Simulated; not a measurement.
Timings for C3H8Cl2Si2: r²SCAN, CCSD(T) and more

C3H8Cl2Si2 (SMILES ClC1CC[SiH2][SiH]1Cl) has 15 atoms, and is taken here as neutral and with spin multiplicity 1. A run at the CCSD(T)/def2-SVP level (154 basis functions) took 35 s, on 4 threads of an Arm Neoverse V1. Every run below took under a minute.

Neighbour distances include: Si–Cl 2.10 Å, Si–Si 2.35 Å, C–Cl 1.83 Å, Si–C 1.92 to 1.93 Å. Single points, run with an electronic-structure code. Each one ran with 4 threads of an Arm Neoverse V1.

Method   Basis                       Energy (hartree)  Correlation energy (hartree)  Wall time  Notes
MP2      def2-TZVPP (373 functions)  −1616.40212       −1.13313                      20 s       23 frozen orbitals
CCSD(T)  def2-SVP (154 functions)    −1615.61459       −0.99329                      35 s       23 frozen orbitals

No ratio is drawn from the two times, since the runs differ in settings.

Another geometry was used too. Neighbour distances include: Si–Cl 2.02 Å, Si–Si 2.32 Å, C–Cl 1.80 Å, Si–C 1.92 to 1.94 Å. Single point, computed with an electronic-structure code. Settings: def2-SVP (154 functions); no search from other starts. r²SCAN-D4 took 2.7 s on 4 threads of an Arm Neoverse V1. Result: energy −1617.83553 hartree.

The CCSD(T)/def2-SVP run was launched with:
    dft run input.yaml --threads 4 --pin off --max-ram 7830MiB --events-out events.jsonl --progress --plain --runs-dir runs

Each time is the wall time of a single run on a host shared with other jobs, which makes it rough. The times of the program are those of a development build of December 2026. Unless noted, its times include a search for a lower state from other starts. The results hold for the settings shown, and need not be converged.
